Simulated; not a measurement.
# The cost of calculations on B18

B18 has 18 atoms, and is taken here with a charge of −1 and with spin multiplicity 2. A run at the PBE0-D4/def2-SVP level (252 basis functions) took 27 s, on 4 threads of an Arm Neoverse V2. Every run below took under a minute.

Neighbour distances: B–B 1.55 to 1.86 Å. Single points, run with an electronic-structure code. Settings: def2-SVP (252 functions); unrestricted; no search from other starts. Each run used 4 threads of an Arm Neoverse V2.
- PBE-D4 (started from an earlier run): 11 s; energy −446.20990 hartree
- PBE0-D4: 27 s; energy −446.25878 hartree

No ratio is drawn from the two times, since the runs differ in settings.

The PBE0-D4 run was launched with `dft run in.yaml --threads 4 --pin off --events-out ev --progress --plain --max-ram 6963MiB`.

Each time is the wall time of a single run on a shared host, where other jobs can slow it. The times of the program are those of a development build of December 2026. Results belong to these settings; their convergence is not shown here.
